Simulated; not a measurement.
# Timings for C3H11NOSi: r²SCAN, CCSD(T) and more

C3H11NOSi (SMILES CO[Si](C)(C)N) has 17 atoms, and is taken here as neutral and with spin multiplicity 1. A run at the CCSD(T)/def2-SVP level (143 basis functions) needed 69 s, on 2 threads of an Intel Xeon at 2.5 GHz (Skylake/Cascade Lake). Every run below took under five minutes.

Neighbour distances include: Si–O 1.68 Å, Si–N 1.72 Å, Si–C 1.87 Å, C–O 1.39 Å. Single points, computed with an electronic-structure code. Each one ran with 2 threads of an Intel Xeon at 2.5 GHz (Skylake/Cascade Lake).
- MP2 (def2-TZVPP, 351 functions; 10 frozen orbitals): 33 s; energy −539.57691 hartree, correlation energy −1.10832 hartree
- CCSD(T) (def2-SVP, 143 functions; 10 frozen orbitals): 69 s; energy −539.04709 hartree, correlation energy −0.98169 hartree

No cost ratio is given, since the runs differ in settings.

Neighbour distances at the start include: Si–O 1.68 Å, Si–N 1.82 Å, Si–C 1.87 Å, C–O 1.42 Å. Geometry optimisation, computed with an electronic-structure code. Settings: STO-3G (45 functions). PBE0-D4 took 98 s on 1 thread of an Arm Neoverse V1. Result: energy −533.56285 hartree, dipole 1.82 D.

Another geometry was used too. Neighbour distances include: Si–O 1.65 Å, Si–N 1.72 Å, Si–C 1.90 Å, C–O 1.40 Å. Single point, computed with an electronic-structure code. Settings: def2-SVP (143 functions); no search from other starts. r²SCAN-D4 took 4.8 s on 2 threads of an Intel Xeon at 2.5 GHz (Skylake/Cascade Lake). Result: energy −540.04260 hartree, HOMO–LUMO gap 7.32 eV.

The CCSD(T)/def2-SVP run was launched with `dft run input.yaml --threads 2 --pin off --max-ram 5220MiB --events-out events.jsonl --progress --plain --runs-dir runs`.

Times are wall-clock times, each measured once on a shared host, where other jobs can slow it. The times of the program are those of a development build of December 2026. Unless noted, its times include a search for a lower state from other starts. The results hold for the settings shown, and need not be converged.
